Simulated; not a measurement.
What PBE and CCSD(T) cost for C6H16OSn

C6H16OSn has 24 atoms, and is taken here as neutral and with spin multiplicity 1. A run at the CCSD(T)/def2-TZVP level (363 basis functions) finished in 29 s, on one NVIDIA H100 GPU and 2 threads of an AMD EPYC 7R13 (Zen 3), building on an earlier run.

Neighbour distances include: Sn–O 2.01 Å, Sn–C 2.15 to 2.16 Å, C–O 1.41 Å, C–C 1.52 to 1.53 Å. Single points, run with an electronic-structure code. Hardware for each run: one NVIDIA H100 GPU and 2 threads of an AMD EPYC 7R13 (Zen 3).

Method       Basis                        Energy (hartree)  Correlation energy (hartree)  HOMO–LUMO gap (eV)  Dipole (D)  Wall time  Notes
BLYP-D4      def2-TZVP (363 functions)    −527.75522        –                             4.80                –           8.5 s      no search from other starts; core potential; started from an earlier run
PBE-D4       def2-TZVP (363 functions)    −527.52335        –                             4.89                –           9.0 s      no search from other starts; core potential; started from an earlier run
r²SCAN       def2-SVP (204 functions)     −527.45343        –                             –                   1.97        8.0 s      core potential; also forces
HF           STO-3G (78 functions)        −6270.97990       –                             18.08               –           7.0 s      no search from other starts
HSE06-D4     def2-TZVP (363 functions)    −527.55520        –                             6.44                –           6.0 s      no search from other starts; core potential; started from an earlier run
PBE0-D3(BJ)  def2-mTZVPP (254 functions)  −527.69301        –                             –                   –           6.5 s      no search from other starts; scalar-relativistic; core potential
RPA@PBE      def2-TZVP (363 functions)    −527.34334        −2.56925                      –                   –           8.5 s      11 frozen orbitals; no search from other starts; core potential; started from an earlier run
CCSD(T)      def2-TZVP (363 functions)    −526.60337        −1.73698                      –                   –           29 s       11 frozen orbitals; no search from other starts; core potential; started from an earlier run

No ratio to PBE-D4/def2-TZVP is drawn for the higher levels, because of different settings or a start from an earlier run.

The CCSD(T)/def2-TZVP run was launched with:
    dft run in.yaml --threads 2 --pin off --events-out ev --progress --plain --max-ram 32768MiB --backend cuda --devices 0, --max-vram 18GiB

Times are wall-clock times, each measured once on a shared host, where other jobs can slow it. Other jobs may have used the GPU too. The times of the program are those of a development build of December 2026. Unless noted, its times include a search for a lower state from other starts. The results hold for the settings shown, and need not be converged.
